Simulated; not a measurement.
C12H10Cl2Si: results and run times by method

C12H10Cl2Si (SMILES Cl[Si](Cl)(c1ccccc1)c1ccccc1) has 25 atoms, and is taken here as neutral and with spin multiplicity 1. A run at the CCSD(T)/def2-TZVPP level (638 basis functions) took 1.7 min, on one NVIDIA H100 GPU and 11 threads of an AMD EPYC 7R13 (Zen 3). Every run below took under five minutes.

Neighbour distances: Si–Cl 2.06 Å, Si–C 1.85 Å, C–C 1.38 to 1.40 Å, C–H 1.08 to 1.09 Å. Single points, run with an electronic-structure code. Hardware for each run: one NVIDIA H100 GPU and 11 threads of an AMD EPYC 7R13 (Zen 3).

Method        Basis                        Energy (hartree)  Correlation energy (hartree)  HOMO–LUMO gap (eV)  Dipole (D)  Wall time  Notes
LDA           def2-TZVPP (638 functions)   −1665.14300       –                             4.63                –           2.2 s
BLYP-D4       def2-TZVPP (638 functions)   −1673.38909       –                             4.65                –           2.4 s
B97M-V        def2-TZVPP (638 functions)   −1673.25771       –                             5.03                –           3.4 s
r²SCAN-D4     def2-TZVPP (638 functions)   −1673.18602       –                             5.00                2.79        3.2 s      also forces
CAM-B3LYP-D4  def2-TZVPP (638 functions)   −1673.32534       –                             8.79                –           2.8 s
HSE06-D4      def2-TZVPP (638 functions)   −1672.52857       –                             5.74                –           3.0 s
PBE0-D4       def2-TZVPP (638 functions)   −1672.57850       –                             6.51                –           2.7 s
PBE-QIDH      def2-TZVPP (638 functions)   −1672.22164       –                             –                   –           4.0 s      27 frozen orbitals
MP2           def2-QZVPP (1194 functions)  −1671.10067       −2.53837                      –                   –           9.0 s      27 frozen orbitals
RPA@PBE       def2-TZVPP (638 functions)   −1672.13254       −3.76120                      –                   –           4.9 s      27 frozen orbitals
CCSD(T)       def2-TZVPP (638 functions)   −1671.07590       −2.56613                      –                   –           1.7 min    27 frozen orbitals

No ratio to LDA/def2-TZVPP is drawn for the higher levels, because of different settings or a GPU on a shared host.

The CCSD(T)/def2-TZVPP run was launched with:
    dft run in.yaml --threads 11 --pin off --events-out ev --progress --plain --max-ram 166912MiB --backend cuda --devices 0, --max-vram 75GiB

Times are wall-clock times, each measured once on a host shared with other jobs, which makes it rough. The times of the program are those of a development build of December 2026. Unless noted, its times include a search for a lower state from other starts. Results belong to these settings; their convergence is not shown here.
